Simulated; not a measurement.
# TiTa3Ge8 at 2 levels of theory: results, times and hardware

The system is a crystal of composition TiTa3Ge8. A run at the r²SCAN level (12 atoms, 8×8×6 k mesh) took 2.6 min, on 4 threads of an Intel Xeon 6975P-C (Granite Rapids). Every run below took under five minutes.

Cell: 12 atoms, space group C222, edges of 5.113, 5.113 and 8.772 Å, angles of 90°, 90° and 120.8°, 16.42 Å³ per atom. Single points with forces and stress, run with an electronic-structure code. Settings: no spin polarisation. Each run used 4 threads of an Intel Xeon 6975P-C (Granite Rapids).
- PBE (plane waves to 420 eV with PAW; 4×4×2 mesh): 3.6 s; no gap, pressure 0.0 GPa, largest force 0.042 eV/Å
- r²SCAN (plane waves to 500 eV with PAW; 8×8×6 mesh; also bands on a path, DOS, populations and fields on a grid): 2.6 min; no gap, pressure −3.3 GPa, largest force 0.097 eV/Å

No cost ratio is given, since the runs differ in settings.

The r²SCAN run was launched with `dft run input.yaml --threads 4 --pin off --max-ram 8192MiB --backend cpu --events-out ev --progress --plain --runs-dir out`.

Times are wall-clock times, each measured once on a host shared with other jobs, which makes it rough. The times of the program are those of a development build of December 2026. The results hold for the settings shown, and need not be converged.
